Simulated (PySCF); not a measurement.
# How long does CAM-B3LYP take for C10H16?

C10H16 (SMILES CC=CC12CCCC1CC2) has 26 atoms, and is taken here as neutral and with spin multiplicity 1. An NMR calculation at the CAM-B3LYP/6-31G* level (172 basis functions) took 47 s in PySCF, on 1 thread of an Arm Neoverse V1. Every run below took under a minute.

Neighbour distances: C–C 1.32 to 1.56 Å, C–H 1.08 to 1.10 Å. NMR calculation, run with PySCF 2.14.0 (with in-house routines). Settings: 6-31G* (172 functions); density fitting. CAM-B3LYP took 47 s on 1 thread of an Arm Neoverse V1. Result: mean C shielding 144.4 ppm, mean H shielding 30.14 ppm, HOMO–LUMO gap 10.29 eV.

Another geometry was used too. Neighbour distances: C–C 1.33 to 1.57 Å, C–H 1.09 to 1.10 Å. Single point, computed with PySCF 2.14.0 (with in-house routines). Settings: 6-31G* (172 functions); density fitting. r²SCAN took 53 s on 1 thread of an Arm Neoverse V1. Result: energy −390.35807 hartree, HOMO–LUMO gap 5.81 eV, dipole 0.25 D.

Times are wall-clock times, each measured once on a shared host, where other jobs can slow it. The results hold for the settings shown, and need not be converged.
